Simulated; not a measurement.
# What PBEsol and r²SCAN cost for W18

The system is a slab of composition W18. A run at the r²SCAN level (18 atoms, 8×8×1 k mesh) took 12 s, on one NVIDIA H100 GPU and 2 threads of an AMD EPYC 7R13 (Zen 3).

Starting cell: 18 atoms, edges of 6.875, 2.732 and 30.332 Å, angles of 90°, 90° and 97.6°. Relaxation of the atoms, run with an electronic-structure code. Settings: plane waves to 420 eV with PAW (an earlier set); a 7×17×1 k mesh; no spin polarisation. PBEsol took 33 min on 2 threads of an Intel Xeon at 2.6 GHz (Ice Lake). Result: no gap.

Another structure of this composition: 18 atoms, edges of 5.514, 8.423 and 24.502 Å, angles of 90°, 90° and 109.1°. Single point with forces, run with an electronic-structure code. Settings: plane waves to 500 eV with PAW (an earlier set); an 8×8×1 k mesh; no spin polarisation. r²SCAN took 12 s on one NVIDIA H100 GPU and 2 threads of an AMD EPYC 7R13 (Zen 3). Result: no gap, largest force 1.020 eV/Å.

The forces show that the atoms are well away from equilibrium.

Each time is the wall time of a single run on a shared host, where other jobs can slow it. Other jobs may have used the GPU too. The program was a development build of December 2026, and later builds may differ in speed. Results belong to these settings; their convergence is not shown here.
